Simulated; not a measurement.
How long does CCSD(T) take for NiH4S4?

NiH4S4 has 9 atoms, and is taken here with a charge of −2 and with spin multiplicity 1. A run at the CCSD(T)/def2-SVP level (123 basis functions) took 51 s, on 4 threads of an Intel Xeon 6975P-C (Granite Rapids). Every run below took under a minute.

Neighbour distances: Ni–S 2.30 Å, S–H 1.36 Å. Single points, computed with an electronic-structure code. Settings: no search from other starts. Each one ran with 4 threads of an Intel Xeon 6975P-C (Granite Rapids).

Method     Basis                       Energy (hartree)  Correlation energy (hartree)  HOMO–LUMO gap (eV)  Wall time  Notes
PBE-D4     def2-TZVPD (268 functions)  −3102.80956       –                             0.87                2.0 s      started from an earlier run
r²SCAN-D4  def2-TZVPD (268 functions)  −3103.59162       –                             1.29                4.3 s      started from an earlier run
HF         def2-TZVP (217 functions)   −3099.35518       –                             –                   3.0 s      also forces
B3LYP-D4   6-31G (87 functions)        −3103.31578       –                             3.82                1.2 s
HSE06-D4   def2-TZVPD (268 functions)  −3102.86735       –                             2.92                4.7 s      started from an earlier run
PBE0-D4    def2-TZVPD (268 functions)  −3102.90233       –                             3.61                4.7 s      started from an earlier run
MP2        def2-TZVPD (268 functions)  −3100.74830       −1.37874                      –                   7.5 s      25 frozen orbitals; started from an earlier run
RPA@PBE    def2-TZVPD (268 functions)  −3101.38695       −2.21517                      –                   5.5 s      25 frozen orbitals; started from an earlier run
CCSD(T)    def2-SVP (123 functions)    −3099.65407       −1.07498                      –                   51 s       no frozen orbitals

No ratio to PBE-D4/def2-TZVPD is drawn for the higher levels, because of different settings or a start from an earlier run. The highest filled level lies above zero in at least one run, where the extra charge is then held only by the finite basis.

The CCSD(T)/def2-SVP run was launched with:
    dft run in.yaml --threads 4 --pin off --events-out ev --progress --plain --max-ram 8704MiB

Each time is the wall time of a single run on a shared host, where other jobs can slow it. The times of the program are those of a development build of December 2026. Results belong to these settings; their convergence is not shown here.
